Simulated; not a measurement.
SiTe4 at 8 levels of theory: results, times and hardware

SiTe4 has 5 atoms, and is taken here as neutral and with spin multiplicity 1. A run at the CCSD(T)/def2-SVP level (122 basis functions) took 33 s, on 4 threads of an Arm Neoverse V1, building on an earlier run.

Neighbour distances: Te–Te 2.68 to 2.82 Å, Si–Te 2.48 Å. Single points, computed with an electronic-structure code. Settings: no search from other starts; core potential; started from an earlier run. Each one ran with 4 threads of an Arm Neoverse V1.

Method     Basis                      Energy (hartree)  Correlation energy (hartree)  HOMO–LUMO gap (eV)  Dipole (D)  Wall time  Notes
PBE-D4     def2-TZVP (237 functions)  −1361.58528       –                             1.38                –           3.8 s
r²SCAN-D4  def2-TZVP (237 functions)  −1362.12389       –                             1.59                0.44        11 s       also forces
HF         def2-TZVP (237 functions)  −1357.04800       –                             7.72                –           8.5 s
PBE0-D4    def2-TZVP (237 functions)  −1361.66479       –                             2.89                –           10 s
PBE-QIDH   def2-TZVP (237 functions)  −1360.90103       –                             –                   –           15 s       21 frozen orbitals
MP2        def2-TZVP (237 functions)  −1358.98845       −1.94039                      –                   –           9.5 s      21 frozen orbitals
RPA@PBE    def2-TZVP (237 functions)  −1359.44263       −2.47368                      –                   –           15 s       21 frozen orbitals
CCSD(T)    def2-SVP (122 functions)   −1357.50865       −0.60667                      –                   –           33 s       21 frozen orbitals

No ratio to PBE-D4/def2-TZVP is drawn for the higher levels, because of different settings or a start from an earlier run.

The CCSD(T)/def2-SVP run was launched with:
    dft run in.yaml --threads 4 --pin off --events-out ev --progress --plain --max-ram 4787MiB

Each time is the wall time of a single run on a host shared with other jobs, which makes it rough. The program was a development build of December 2026, and later builds may differ in speed. The results hold for the settings shown, and need not be converged.
